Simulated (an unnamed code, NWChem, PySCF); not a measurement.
# The cost of calculations on C8H18

C8H18 (SMILES CCC(C)C(C)CC) has 26 atoms, and is taken here as neutral and with spin multiplicity 1. A run at the CCSD(T)/def2-TZVPP level (500 basis functions) needed 53 s in the unnamed code, on one NVIDIA H100 GPU and 4 threads of an AMD EPYC 7R13 (Zen 3).

Neighbour distances: C–C 1.52 to 1.54 Å, C–H 1.09 to 1.10 Å. Single points, run with the unnamed code. Each one ran with one NVIDIA H100 GPU and 4 threads of an AMD EPYC 7R13 (Zen 3).

| Method | Basis | Energy (hartree) | Correlation energy (hartree) | HOMO–LUMO gap (eV) | Dipole (D) | Wall time | Notes |
| --- | --- | --- | --- | --- | --- | --- | --- |
| PBE-D4 | def2-TZVPP (500 functions) | −315.37394 | – | 7.35 | 0.12 | 14 s | also forces |
| r²SCAN-D4 | def2-TZVPP (500 functions) | −315.61898 | – | 8.27 | 0.12 | 9.0 s | also forces |
| B3LYP-D4 | def2-TZVPP (500 functions) | −315.86722 | – | 8.95 | 0.12 | 17 s | also forces |
| PBE0-D4 | def2-TZVPP (500 functions) | −315.43957 | – | 9.45 | – | 9.5 s |  |
| ωB97X-V | def2-TZVPP (500 functions) | −315.73655 | – | 13.66 | – | 15 s |  |
| B2PLYP | def2-TZVPP (500 functions) | −315.50230 | – | – | – | 10 s | 8 frozen orbitals |
| MP2 | def2-QZVPP (996 functions) | −315.07030 | −1.51195 | – | – | 15 s | 8 frozen orbitals |
| CCSD(T) | def2-TZVPP (500 functions) | −315.11780 | −1.57429 | – | – | 53 s | 8 frozen orbitals |

No ratio to PBE-D4/def2-TZVPP is drawn for the higher levels, because of different settings or a GPU on a shared host.

Another geometry was used too. Neighbour distances: C–C 1.52 to 1.83 Å, C–H 1.09 to 1.10 Å. The geometry need not be a minimum. Single points, computed with the unnamed code. Settings: STO-3G (58 functions). Each one ran with 1 thread of an Arm Neoverse V1.

| Method | Energy (hartree) | Correlation energy (hartree) | Wall time | Notes |
| --- | --- | --- | --- | --- |
| HF | −309.73513 | – | 1.1 s |  |
| RPA@PBE | −310.56939 | −0.84827 | 6.9 s | 8 frozen orbitals |

At the same numerical settings on the same kind of machine, RPA@PBE took about 6.2 times as long as HF.

Another geometry was used too. Neighbour distances: C–C 1.52 to 1.55 Å, C–H 1.09 to 1.10 Å. NMR calculations, computed with PySCF 2.14.0 (with in-house routines). Settings: pcSseg-1 (226 functions); density fitting. Hardware for each run: 1 thread of an AMD EPYC 7B13 (Zen 3).

| Method | Mean C shielding (ppm) | Mean H shielding (ppm) | HOMO–LUMO gap (eV) | Notes |
| --- | --- | --- | --- | --- |
| KT2 | 156.0 | 30.43 | 7.67 | continuum solvent, dichloromethane |
| PBE0 | 158.2 | 30.60 | 9.87 |  |

Neighbour distances: C–C 1.52 to 1.54 Å, C–H 1.09 to 1.10 Å. Single points, run with NWChem 7.3.0.

| Method | Basis | Energy (hartree) | Correlation energy (hartree) | HOMO–LUMO gap (eV) | Dipole (D) | Hardware | Notes |
| --- | --- | --- | --- | --- | --- | --- | --- |
| PBE | 6-31G** (202 functions) | −315.24551 | – | 8.40 | 0.08 | 1 thread, Intel Xeon 6975P-C (Granite Rapids) | also forces |
| PBE0 | def2-SVP (202 functions) | −315.08196 | – | 10.07 | 0.07 | 1 thread, Intel Xeon | also forces |
| MP2 | MIDI! (108 functions) | −312.27868 | −0.74192 | – | – | 1 thread, Intel Xeon Platinum 8488C (Sapphire Rapids) | 8 frozen orbitals |

No ratio to PBE/6-31G** is drawn for PBE0/def2-SVP or MP2/MIDI!, since the runs differ in hardware and settings.

The CCSD(T)/def2-TZVPP run was launched with `dft run in.yaml --threads 4 --pin off --events-out ev --progress --plain --max-ram 66560MiB --backend cuda --devices 0, --max-vram 37GiB`.

Each time is the wall time of a single run on a shared host, where other jobs can slow it. Other jobs may have used the GPU too. The times of the unnamed code are those of a development build of December 2026. Unless noted, its times include a search for a lower state from other starts. Results belong to these settings; their convergence is not shown here.
